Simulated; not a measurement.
# How long does CCSD(T) take for C6H5NS2?

C6H5NS2 (SMILES Sc1cc2[nH]ccc2s1) has 14 atoms, and is taken here as neutral and with spin multiplicity 1. A run at the CCSD(T)/def2-SVP level (159 basis functions) finished in 56 s, on 4 threads of an Arm Neoverse V1. Every run below took under a minute.

Neighbour distances include: C–S 1.74 to 1.77 Å, C–N 1.38 Å, C–C 1.39 to 1.43 Å, S–H 1.37 Å. Single points, run with an electronic-structure code. Hardware for each run: 4 threads of an Arm Neoverse V1.

| Method | Basis | Energy (hartree) | Correlation energy (hartree) | Wall time | Notes |
| --- | --- | --- | --- | --- | --- |
| MP2 | def2-TZVPP (371 functions) | −1081.21828 | −1.50262 | 16 s | 17 frozen orbitals |
| CCSD(T) | def2-SVP (159 functions) | −1080.43900 | −1.31461 | 56 s | 17 frozen orbitals |

No ratio is drawn from the two times, since the runs differ in settings.

Another geometry was used too. Neighbour distances include: C–S 1.73 to 1.76 Å, C–N 1.36 to 1.37 Å, C–C 1.36 to 1.41 Å, S–H 1.33 Å. Single point, run with an electronic-structure code. Settings: def2-SVP (159 functions); no search from other starts. r²SCAN-D4 took 2.6 s on 4 threads of an Arm Neoverse V1. Result: energy −1082.09661 hartree.

The CCSD(T)/def2-SVP run was launched with `dft run input.yaml --threads 4 --pin off --max-ram 7830MiB --events-out events.jsonl --progress --plain --runs-dir runs`.

Each time is the wall time of a single run on a shared host, where other jobs can slow it. The program was a development build of December 2026, and later builds may differ in speed. Unless noted, its times include a search for a lower state from other starts. The results hold for the settings shown, and need not be converged.
